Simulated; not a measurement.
# How long does HSE06 take for NbGa63O96?

The system is a supercell of composition NbGa63O96 with a charge of +1 per cell. A run at the HSE06 level (160 atoms, 1×1×1 k mesh) took 2.0 min, on one NVIDIA H100 GPU and 4 threads of an AMD EPYC 7R13 (Zen 3), building on an earlier run. Every run below took under five minutes.

Cell: 160 atoms, edges of 12.456, 12.333 and 11.754 Å, angles of 90°, 103.7° and 90°, 10.96 Å³ per atom. Single points with forces, run with an electronic-structure code. Settings: spin-polarised; total moment held. Hardware for each run: one NVIDIA H100 GPU and 4 threads of an AMD EPYC 7R13 (Zen 3).

| Method | Basis | k mesh | Gap (eV) | Largest force (eV/Å) | Net moment (μB) | Wall time | Notes |
| --- | --- | --- | --- | --- | --- | --- | --- |
| PBE | PAW (an earlier set), 420 eV | 2×2×2 shifted | none | 0.499 | 1.00 | 78 s | started from an earlier run; also populations, field gradients and analysis of states |
| r²SCAN | PAW (an earlier set), 500 eV | 1×1×1 | 0.03 | 0.244 | 1.00 | 6.1 s |  |
| HSE06 | PAW (an earlier set), 420 eV | 1×1×1 | 0.17 | 0.443 | 1.00 | 2.0 min | started from an earlier run; also populations, field gradients and analysis of states |

No ratio to PBE is drawn for r²SCAN or HSE06, since the runs differ in settings. At one k point in this cell, the results of HSE06 may be off.

Each time is the wall time of a single run on a shared host, where other jobs can slow it. Other jobs may have used the GPU too. The times of the program are those of a development build of December 2026. With spin, its times can include a search for a lower state. Gaps lie between the cell's highest filled and lowest empty level on the k mesh. Results belong to these settings; their convergence is not shown here.
